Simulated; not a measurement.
# BSn23O48: results and run times by method

The system is a supercell of composition BSn23O48. A run at the HSE06 level (72 atoms, 1×1×1 shifted k mesh) finished in 71 s, on one NVIDIA GB300 GPU and 8 threads of an Arm Neoverse V2. Every run below took under five minutes.

Cell: 72 atoms, edges of 9.538, 9.538 and 9.636 Å, angles of 90°, 12.18 Å³ per atom. Single points with forces, populations and analysis of states, computed with an electronic-structure code. Settings: a 1×1×1 shifted k mesh; spin-polarised; symmetry off.
- PBE (plane waves to 420 eV with PAW): 5.5 s on one NVIDIA H100 GPU and 4 threads of an AMD EPYC 7R13 (Zen 3); gap 0.26 eV, largest force 0.249 eV/Å, net moment 1.00 μB
- r²SCAN (plane waves to 500 eV with PAW): 9.7 s on one NVIDIA H100 GPU and 4 threads of an AMD EPYC 7R13 (Zen 3); gap 0.30 eV, largest force 0.173 eV/Å, net moment 1.00 μB
- HSE06 (plane waves to 420 eV with PAW): 71 s on one NVIDIA GB300 GPU and 8 threads of an Arm Neoverse V2; gap 0.83 eV, largest force 0.308 eV/Å, net moment 1.00 μB

No ratio to PBE is drawn for r²SCAN or HSE06, since the runs differ in hardware or settings. The gap is 0.57 eV wider with HSE06 than with PBE.

Starting cell: 72 atoms, edges of 9.538, 9.538 and 9.636 Å, angles of 90°, 12.18 Å³ per atom. Its atoms' positions may differ from those above. Relaxation of the atoms, computed with an electronic-structure code. Further output: populations and analysis of states. Settings: plane waves to 420 eV with PAW; a 1×1×1 shifted k mesh; spin-polarised; symmetry off. HSE06 took 3.5 min on one NVIDIA GB300 GPU and 8 threads of an Arm Neoverse V2. Result: gap 1.86 eV, net moment 1.00 μB.

The HSE06 (single point) run was launched with `dft run in.yaml --threads 8 --pin off --max-ram 118750MiB --runs-dir r --events-out ev --progress --plain --backend cuda --devices 0,`.

Times are wall-clock times, each measured once on a shared host, where other jobs can slow it. Other jobs may have used the GPU too. The times of the program are those of a development build of December 2026. With spin, its times can include a search for a lower state. Gaps lie between the cell's highest filled and lowest empty level on the k mesh. The results hold for the settings shown, and need not be converged.
